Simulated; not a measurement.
Timings for C2HClF2Ge: LDA, CCSD(T) and more

C2HClF2Ge (SMILES C#[C][Ge]([F])([F])[Cl]) has 7 atoms, and is taken here as neutral and with spin multiplicity 1. A run at the CCSD(T)/def2-TZVPP level (228 basis functions) took 3.3 min, on 4 threads of an Arm Neoverse V1. Every run below took under five minutes.

Neighbour distances include: Ge–Cl 2.10 Å, Ge–F 1.71 Å, Ge–C 1.87 Å, C–C 1.20 Å. Single points, run with an electronic-structure code. Hardware for each run: 4 threads of an Arm Neoverse V1.

Method     Basis                         Energy (hartree)  Correlation energy (hartree)  HOMO–LUMO gap (eV)  Dipole (D)  Wall time  Notes
LDA        def2-TZVPP (228 functions)    −2807.28035       –                             5.99                –           1.1 s
BLYP-D4    def2-TZVPP (228 functions)    −2813.92731       –                             6.03                –           1.9 s
B97M-V     def2-TZVPP (228 functions)    −2813.32234       –                             6.60                –           8.0 s
r²SCAN-D4  def2-TZVPP (228 functions)    −2813.73441       –                             6.56                3.04        4.5 s      also forces
HF         ANO-RCC-VTZP (211 functions)  −2833.62403       –                             –                   3.48        12 s       no search from other starts; also forces
HSE06-D4   def2-TZVPP (228 functions)    −2813.18304       –                             7.51                –           3.6 s
PBE0-D4    def2-TZVPP (228 functions)    −2813.20224       –                             8.30                –           3.2 s
ωB97X-V    def2-TZVPP (228 functions)    −2813.54801       –                             12.92               –           8.0 s
B2PLYP     def2-TZVPP (228 functions)    −2813.23859       –                             –                   –           6.0 s      18 frozen orbitals
MP2        def2-QZVPP (417 functions)    −2811.90827       −1.57055                      –                   –           20 s       18 frozen orbitals
RPA@PBE    def2-TZVPP (228 functions)    −2812.04051       −1.85788                      –                   –           4.4 s      18 frozen orbitals
CCSD(T)    def2-TZVPP (228 functions)    −2811.55596       −1.28553                      –                   –           3.3 min    18 frozen orbitals

On like hardware and at like settings, B2PLYP/def2-TZVPP took about 5.5 times as long as LDA/def2-TZVPP, RPA@PBE/def2-TZVPP about 4.0 times and CCSD(T)/def2-TZVPP about 180 times. No ratio to LDA/def2-TZVPP is drawn for r²SCAN-D4/def2-TZVPP or MP2/def2-QZVPP, since the runs differ in settings.

The CCSD(T)/def2-TZVPP run was launched with:
    dft run in.yaml --threads 4 --pin off --events-out ev --progress --plain --max-ram 10444MiB

Times are wall-clock times, each measured once on a host shared with other jobs, which makes it rough. The times of the program are those of a development build of December 2026. Unless noted, its times include a search for a lower state from other starts. Results belong to these settings; their convergence is not shown here.
